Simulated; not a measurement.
# C2H2OS: results and run times by method

C2H2OS has 6 atoms, and is taken here as neutral and with spin multiplicity 1. A run at the CCSD(T)/def2-TZVPP level (163 basis functions) finished in 23 s, on 2 threads of an Arm Neoverse V2. Every run below took under a minute.

Neighbour distances include: C–S 1.72 Å, C–O 1.25 Å, C–C 1.37 Å, S–H 1.35 Å. Single points, computed with an electronic-structure code. Each run used 2 threads of an Arm Neoverse V2.

| Method | Basis | Energy (hartree) | Correlation energy (hartree) | HOMO–LUMO gap (eV) | Dipole (D) | Wall time | Notes |
| --- | --- | --- | --- | --- | --- | --- | --- |
| BLYP-D4 | def2-TZVPP (163 functions) | −550.74393 | – | 2.61 | – | 1.2 s |  |
| revPBE-D4 | def2-TZVPP (163 functions) | −550.67158 | – | 2.62 | – | 1.2 s |  |
| B97M-V | def2-TZVPP (163 functions) | −550.64347 | – | 3.42 | – | 4.9 s |  |
| r²SCAN-D4 | def2-TZVPP (163 functions) | −550.65534 | – | 3.14 | 2.69 | 3.0 s | also forces |
| HSE06-D4 | def2-TZVPP (163 functions) | −550.43382 | – | 4.28 | – | 1.8 s |  |
| LC-ωPBE | def2-TZVPP (163 functions) | −550.52980 | – | 10.34 | – | 1.6 s |  |
| PBE0-D4 | def2-TZVPP (163 functions) | −550.44858 | – | 5.08 | – | 1.6 s |  |
| PBE-QIDH | def2-TZVPP (163 functions) | −550.32674 | – | – | – | 3.7 s | 8 frozen orbitals |
| MP2 | def2-QZVPP (301 functions) | −549.99123 | −0.76122 | – | – | 9.5 s | 8 frozen orbitals |
| RPA@PBE | def2-TZVPP (163 functions) | −550.30294 | −1.15395 | – | – | 2.5 s | 8 frozen orbitals |
| CCSD(T) | def2-TZVPP (163 functions) | −549.98578 | −0.77366 | – | – | 23 s | 8 frozen orbitals |

With matching settings and hardware, PBE-QIDH/def2-TZVPP took about 2.9 times as long as BLYP-D4/def2-TZVPP, RPA@PBE/def2-TZVPP about 2.0 times and CCSD(T)/def2-TZVPP about 18 times. No ratio to BLYP-D4/def2-TZVPP is drawn for r²SCAN-D4/def2-TZVPP or MP2/def2-QZVPP, since the runs differ in settings.

The CCSD(T)/def2-TZVPP run was launched with `dft run in.yaml --threads 2 --pin off --events-out ev --progress --plain --max-ram 4352MiB`.

Each time is the wall time of a single run on a host shared with other jobs, which makes it rough. The program was a development build of December 2026, and later builds may differ in speed. Unless noted, its times include a search for a lower state from other starts. Results belong to these settings; their convergence is not shown here.
